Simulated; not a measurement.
How long does CCSD(T) take for B9?

B9 has 9 atoms, and is taken here as neutral and with spin multiplicity 2. A run at the CCSD(T)/def2-SVP level (126 basis functions) needed 44 s, on 4 threads of an Arm Neoverse V2, building on an earlier run. Every run below took under five minutes.

Neighbour distances: B–B 1.55 to 2.09 Å. Single points, run with an electronic-structure code. Settings: unrestricted; no search from other starts; started from an earlier run. Hardware for each run: 4 threads of an Arm Neoverse V2.

Method      Basis                      Energy (hartree)  Correlation energy (hartree)  Dipole (D)  Wall time  Notes
PBE-D4      def2-TZVP (279 functions)  −223.07612        –                             0.79        7.5 s      also forces
r²SCAN-D4   def2-TZVP (279 functions)  −223.26753        –                             –           77 s
PBE0-D4     def2-TZVP (279 functions)  −223.09907        –                             –           25 s
r²SCANh-D4  def2-TZVP (279 functions)  −223.25693        –                             –           50 s
PBE-QIDH    def2-TZVP (279 functions)  −223.02267        –                             –           19 s       9 frozen orbitals
CCSD(T)     def2-SVP (126 functions)   −222.39995        −0.81792                      –           44 s       9 frozen orbitals

No ratio to PBE-D4/def2-TZVP is drawn for the higher levels, since the runs differ in settings. ⟨S²⟩ of the unrestricted determinant reaches 1.74, against 0.75 for a pure spin state. The T1 diagnostic reaches 0.066, so coupled cluster is less dependable here than usual.

The CCSD(T)/def2-SVP run was launched with:
    dft run in.yaml --threads 4 --pin off --events-out ev --progress --plain --max-ram 4787MiB

Times are wall-clock times, each measured once on a host shared with other jobs, which makes it rough. The times of the program are those of a development build of December 2026. The results hold for the settings shown, and need not be converged.
